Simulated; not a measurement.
# Si2H6S2: results and run times by method

Si2H6S2 (SMILES [SiH3]S[SiH2]S) has 10 atoms, and is taken here as neutral and with spin multiplicity 1. A run at the CCSD(T)/def2-TZVPP level (252 basis functions) finished in 48 s, on 4 threads of an Intel Xeon Platinum 8559C (Emerald Rapids). Every run below took under a minute.

Neighbour distances: Si–S 2.13 to 2.14 Å, S–H 1.34 Å, Si–H 1.48 to 1.49 Å. Single points, run with an electronic-structure code. Hardware for each run: 4 threads of an Intel Xeon Platinum 8559C (Emerald Rapids).

| Method | Basis | Energy (hartree) | Correlation energy (hartree) | HOMO–LUMO gap (eV) | Dipole (D) | Wall time | Notes |
| --- | --- | --- | --- | --- | --- | --- | --- |
| PBE-D4 | def2-TZVPP (252 functions) | −1378.45438 | – | 5.36 | 1.19 | 1.7 s | also forces |
| r²SCAN-D4 | def2-TZVPP (252 functions) | −1378.99313 | – | 5.97 | 1.27 | 2.9 s | also forces |
| PBE0-D4 | def2-TZVPP (252 functions) | −1378.58254 | – | 7.40 | – | 2.4 s |  |
| ωB97M-V | def2-TZVPP (252 functions) | −1378.99887 | – | 11.27 | 1.23 | 8.0 s | also forces |
| ωB97X-V | def2-TZVPP (252 functions) | −1378.88803 | – | 11.73 | – | 4.9 s |  |
| B2PLYP | def2-TZVPP (252 functions) | −1378.59577 | – | – | – | 3.8 s | 20 frozen orbitals |
| MP2 | def2-QZVPP (460 functions) | −1377.24993 | −0.66004 | – | – | 17 s | 20 frozen orbitals |
| CCSD(T) | def2-TZVPP (252 functions) | −1377.25496 | −0.70568 | – | – | 48 s | 20 frozen orbitals |

With matching settings and hardware, r²SCAN-D4/def2-TZVPP took about 1.7 times as long as PBE-D4/def2-TZVPP, and ωB97M-V/def2-TZVPP about 4.7 times. No ratio to PBE-D4/def2-TZVPP is drawn for the other higher levels, since the runs differ in settings.

The CCSD(T)/def2-TZVPP run was launched with `dft run in.yaml --threads 4 --pin off --events-out ev --progress --plain --max-ram 10444MiB`.

Times are wall-clock times, each measured once on a host shared with other jobs, which makes it rough. The times of the program are those of a development build of December 2026. Unless noted, its times include a search for a lower state from other starts. The results hold for the settings shown, and need not be converged.
